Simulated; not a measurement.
# How long does CCSD(T) take for C3H8O2Zn?

C3H8O2Zn (SMILES CC(C)[O][Zn][OH]) has 14 atoms, and is taken here as neutral and with spin multiplicity 1. A run at the CCSD(T)/def2-SVP level (141 basis functions) took 28 s, on 4 threads of an Arm Neoverse V2. Every run below took under a minute.

Neighbour distances include: Zn–O 1.77 Å, C–O 1.40 Å, C–C 1.52 Å, O–H 0.96 Å. Single points, run with an electronic-structure code. Each run used 4 threads of an Arm Neoverse V2.

| Method | Basis | Energy (hartree) | Correlation energy (hartree) | HOMO–LUMO gap (eV) | Dipole (D) | Wall time | Notes |
| --- | --- | --- | --- | --- | --- | --- | --- |
| LDA | def2-TZVPP (331 functions) | −2044.03828 | – | 4.25 | – | 2.2 s |  |
| revPBE-D4 | def2-TZVPP (331 functions) | −2048.94800 | – | 4.31 | – | 3.7 s |  |
| B97M-V | def2-TZVPP (331 functions) | −2048.72660 | – | 4.73 | – | 18 s |  |
| r²SCAN-D4 | def2-TZVPP (331 functions) | −2048.96803 | – | 4.86 | 1.75 | 9.0 s | also forces |
| BHLYP-D4 | def2-TZVPP (331 functions) | −2048.93937 | – | 8.84 | – | 7.0 s |  |
| HSE06-D4 | def2-TZVPP (331 functions) | −2048.55879 | – | 5.89 | – | 7.0 s |  |
| PBE0-D4 | def2-TZVPP (331 functions) | −2048.57511 | – | 6.66 | – | 6.5 s |  |
| PBE-QIDH | def2-TZVPP (331 functions) | −2048.28800 | – | – | – | 12 s | 14 frozen orbitals |
| MP2 | def2-TZVPP (331 functions) | −2047.44866 | −1.52152 | – | – | 8.5 s | 14 frozen orbitals |
| RPA@PBE | def2-TZVPP (331 functions) | −2048.08354 | −2.25473 | – | – | 12 s | 14 frozen orbitals |
| CCSD(T) | def2-SVP (141 functions) | −2046.53068 | −1.16954 | – | – | 28 s | 14 frozen orbitals |

At the same numerical settings on the same kind of machine, PBE-QIDH/def2-TZVPP took about 5.3 times as long as LDA/def2-TZVPP, MP2/def2-TZVPP about 3.8 times and RPA@PBE/def2-TZVPP about 5.3 times. No ratio to LDA/def2-TZVPP is drawn for r²SCAN-D4/def2-TZVPP or CCSD(T)/def2-SVP, since the runs differ in settings.

The CCSD(T)/def2-SVP run was launched with `dft run in.yaml --threads 4 --pin off --events-out ev --progress --plain --max-ram 11315MiB`.

Times are wall-clock times, each measured once on a shared host, where other jobs can slow it. The times of the program are those of a development build of December 2026. Unless noted, its times include a search for a lower state from other starts. Results belong to these settings; their convergence is not shown here.
